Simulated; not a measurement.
# SiNH6F at 12 levels of theory: results, times and hardware

SiNH6F has 9 atoms, and is taken here as neutral and with spin multiplicity 1. A run at the CCSD(T)/def2-TZVPP level (188 basis functions) took 45 s, on 2 threads of an Arm Neoverse V1.

Neighbour distances: Si–F 1.61 Å, Si–H 1.48 to 1.49 Å, N–H 1.01 Å. No bond of normal length joins SiH3F and NH3, which come within 2.80 Å. The geometry need not be a minimum. Single points, run with an electronic-structure code. Hardware for each run: 2 threads of an Arm Neoverse V1.

| Method | Basis | Energy (hartree) | Correlation energy (hartree) | HOMO–LUMO gap (eV) | Wall time | Notes |
| --- | --- | --- | --- | --- | --- | --- |
| LDA | def2-TZVPP (188 functions) | −445.52144 | – | – | 1.0 s |  |
| PBE-D4 | def2-TZVPP (188 functions) | −447.50600 | – | – | 1.6 s |  |
| B97M-V | def2-TZVPP (188 functions) | −447.70841 | – | – | 7.0 s |  |
| r²SCAN-D4 | def2-TZVPP (188 functions) | −447.72738 | – | – | 3.4 s |  |
| HF | STO-3G (25 functions) | −440.84224 | – | – | 0.10 s |  |
| B3LYP-D4 | def2-TZVPP (188 functions) | −447.86872 | – | – | 2.4 s |  |
| PBE0-D4 | def2-TZVPP (188 functions) | −447.54323 | – | 8.35 | 2.3 s |  |
| ωB97M-V | def2-TZVPP (188 functions) | −447.74503 | – | – | 7.5 s |  |
| B2PLYP | def2-TZVPP (188 functions) | −447.60956 | – | – | 3.9 s | 7 frozen orbitals |
| MP2 | def2-QZVPP (364 functions) | −447.14445 | −0.67374 | – | 14 s | 7 frozen orbitals |
| RPA@PBE | def2-TZVPP (188 functions) | −447.44676 | −1.03400 | – | 3.7 s | 7 frozen orbitals |
| CCSD(T) | def2-TZVPP (188 functions) | −447.12834 | −0.67488 | – | 45 s | 7 frozen orbitals |

On like hardware and at like settings, B2PLYP/def2-TZVPP took about 2.4 times as long as PBE-D4/def2-TZVPP, RPA@PBE/def2-TZVPP about 2.3 times and CCSD(T)/def2-TZVPP about 28 times. No ratio to PBE-D4/def2-TZVPP is drawn for MP2/def2-QZVPP, since the runs differ in settings.

The CCSD(T)/def2-TZVPP run was launched with `dft run in.yaml --threads 2 --pin off --events-out ev --progress --plain --max-ram 4352MiB`.

Each time is the wall time of a single run on a host shared with other jobs, which makes it rough. The times of the program are those of a development build of December 2026. Unless noted, its times include a search for a lower state from other starts. The results hold for the settings shown, and need not be converged.
